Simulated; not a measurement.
# How long does r²SCAN take for CuTe?

The system is a crystal of composition CuTe. A run at the r²SCAN level (2 atoms, 10×10×10 k mesh) finished in 14 s, on 2 threads of an Arm Neoverse V2.

Cell: 2 atoms, space group Fm-3m, edges of 3.884 Å, angles of 60°, 20.72 Å³ per atom. Single points with forces and stress, run with an electronic-structure code. Settings: a 10×10×10 k mesh. Each one ran with 2 threads of an Arm Neoverse V2.

| Method | Basis | Gap (eV) | Pressure (GPa) | Wall time | Notes |
| --- | --- | --- | --- | --- | --- |
| PBE | PAW, 420 eV | none | 0.0 | 1.3 s | no spin polarisation |
| r²SCAN | PAW, 500 eV | none | −1.3 | 14 s | spin-polarised; also populations and fields on a grid |

No cost ratio is given, since the runs differ in settings.

Starting cell: 4 atoms, space group Fm-3m, edges of 7.043 Å, angles of 33.6°, 23.77 Å³ per atom. Relaxation of cell and atoms, run with an electronic-structure code. Further output: DOS, Bader charges, populations and fields on a grid. Settings: plane waves to 500 eV with PAW; a 6×6×6 k mesh; spin-polarised; started from an earlier run. r²SCAN took 90 s on 2 threads of an AMD EPYC 9R45 (Zen 5). Result: relaxed volume 20.40 Å³/atom, no gap, net moment 0.23 μB.

The r²SCAN (single point) run was launched with `dft run input.yaml --threads 2 --pin off --max-ram 2662MiB --backend cpu --events-out ev --progress --plain --runs-dir out`.

Each time is the wall time of a single run on a shared host, where other jobs can slow it. The program was a development build of December 2026, and later builds may differ in speed. With spin, its times can include a search for a lower state. Some runs may not have reached the lowest state. Results belong to these settings; their convergence is not shown here.
